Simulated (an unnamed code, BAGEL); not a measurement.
# Timings for CH5GaS: HF and PBE0

CH5GaS has 8 atoms, and is taken here with a charge of +1 and with spin multiplicity 2. A run at the PBE0/def2-TZVPD level (182 basis functions) needed 70 s in the unnamed code, on 2 threads of an Intel Xeon at 2.5 GHz (Skylake/Cascade Lake). Every run below took under five minutes.

Neighbour distances include: Ga–S 2.21 Å, Ga–C 1.96 Å, Ga–H 1.57 Å, S–H 1.35 Å. Single point, run with the unnamed code. Settings: def2-TZVPD (182 functions); unrestricted. PBE0 took 70 s on 2 threads of an Intel Xeon at 2.5 GHz (Skylake/Cascade Lake). Result: energy −2363.42119 hartree.

Another geometry was used too. Neighbour distances include: Ga–S 2.21 Å, Ga–C 1.96 Å, Ga–H 1.56 Å, S–H 1.34 Å. Single point, run with BAGEL 1.2.2. Settings: cc-pVDZ (84 functions); unrestricted; density fitting with qzvpp-jkfit. HF took 8.4 s on 1 thread of an Intel Xeon at 2.5 GHz (Skylake/Cascade Lake). Result: energy −2361.24562 hartree.

The PBE0/def2-TZVPD run was launched with `dft run input.yaml --threads 2 --pin off --max-ram 4350MiB --events-out events.jsonl --progress --plain --runs-dir runs`.

Each time is the wall time of a single run on a host shared with other jobs, which makes it rough. The times of the unnamed code are those of a development build of December 2026. Unless noted, its times include a search for a lower state from other starts. The results hold for the settings shown, and need not be converged.
